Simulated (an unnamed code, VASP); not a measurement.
Timings for Mg3SnTe4: r²SCAN

The system is a crystal of composition Mg3SnTe4. A relaxation of cell and atoms at the r²SCAN+rVV10 level (8 atoms, 4×4×4 k mesh) finished in 22 min in VASP, with 1 MPI rank on an AMD EPYC (Zen 5).

Starting cell: 8 atoms, space group Pm-3m, edges of 6.034 Å, angles of 90°, 27.46 Å³ per atom. Relaxation of cell and atoms, computed with VASP 6.6.1. Settings: plane waves to 660 eV with PAW (Mg, Sn_d, Te); a 4×4×4 k mesh; no spin polarisation. r²SCAN+rVV10 took 22 min with 1 MPI rank on an AMD EPYC (Zen 5). Result: relaxed volume 27.82 Å³/atom, no gap.

The time of r²SCAN+rVV10 includes a first relaxation with PBE, which took 2.4 min.

Starting cell: 8 atoms, space group Pm-3m, edges of 6.243 Å, angles of 90°, 30.41 Å³ per atom. Relaxation of cell and atoms, computed with the unnamed code. Further output: fields on a grid. Settings: plane waves to 420 eV with PAW; a 4×4×4 k mesh; no spin polarisation; PBEsol. Result: relaxed volume 27.46 Å³/atom, no gap.

Each step of the r²SCAN+rVV10 run was launched with:
    mpirun -np 1 vasp_std > vasp.out

Each time is the wall time of a single run on a shared host, where other jobs can slow it. The unnamed code was a development build of December 2026. The results hold for the settings shown, and need not be converged.
